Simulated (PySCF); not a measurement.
# What revPBE and PBE0 cost for C6H10F2OS

C6H10F2OS (SMILES O=S1CCC(C(F)F)CC1) has 20 atoms, and is taken here as neutral and with spin multiplicity 1. An NMR calculation at the PBE0/pcSseg-1 level (227 basis functions) needed 74 s in PySCF, on 1 thread of an Arm Neoverse N1.

Neighbour distances include: S–O 1.46 Å, C–S 1.86 Å, C–F 1.35 to 1.36 Å, C–C 1.51 to 1.53 Å. NMR calculation, run with PySCF 2.14.0 (with in-house routines). Settings: pcSseg-1 (227 functions); density fitting. PBE0 took 74 s on 1 thread of an Arm Neoverse N1. Result: mean C shielding 134.8 ppm, mean H shielding 29.12 ppm, HOMO–LUMO gap 7.66 eV.

Another geometry was used too. Neighbour distances include: S–O 1.49 Å, C–S 1.83 Å, C–F 1.35 Å, C–C 1.52 to 1.53 Å. NMR calculation, run with PySCF 2.14.0 (with in-house routines). Settings: pcSseg-1 (227 functions); density fitting; continuum solvent, acetonitrile. revPBE took 59 s on 1 thread of an Arm Neoverse N1. Result: mean C shielding 129.7 ppm, mean H shielding 28.96 ppm, HOMO–LUMO gap 5.55 eV.

Each time is the wall time of a single run on a shared host, where other jobs can slow it. The results hold for the settings shown, and need not be converged.
